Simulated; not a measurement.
# Timings for Cd7Zn17O24: PBE, HSE06 and more

The system is a periodic cell of composition Cd7Zn17O24. A run at the HSE06 level (96 atoms, 1×1×1 k mesh) finished in 55 s, on one NVIDIA H100 GPU and 11 threads of an AMD EPYC 7R13 (Zen 3).

Cell: 96 atoms, space group P1, edges of 10.036, 11.508 and 10.707 Å, angles of 90°, 12.88 Å³ per atom. Single points with forces, populations and analysis of states, run with an electronic-structure code. Settings: a 1×1×1 k mesh; no spin polarisation. Each one ran with one NVIDIA H100 GPU and 11 threads of an AMD EPYC 7R13 (Zen 3).

| Method | Basis | Gap (eV) | Largest force (eV/Å) | Wall time | Notes |
| --- | --- | --- | --- | --- | --- |
| PBE | PAW, 420 eV | 0.34 | 0.069 | 18 s |  |
| r²SCAN | PAW, 500 eV | 0.73 | 0.102 | 21 s |  |
| HSE06 | PAW, 420 eV | 1.95 | 0.174 | 55 s | also fields on a grid |

No ratio to PBE is drawn for r²SCAN or HSE06, since the runs differ in settings. The gap is 1.61 eV wider with HSE06 than with PBE.

The HSE06 run was launched with `dft run in.yaml --threads 11 --pin off --max-ram 161500MiB --runs-dir r --events-out ev --progress --plain --backend cuda --devices 0, --max-vram 75GiB`.

Times are wall-clock times, each measured once on a shared host, where other jobs can slow it. Other jobs may have used the GPU too. The times of the program are those of a development build of December 2026. Gaps are read on the k mesh, which can miss the band edges. The results hold for the settings shown, and need not be converged.
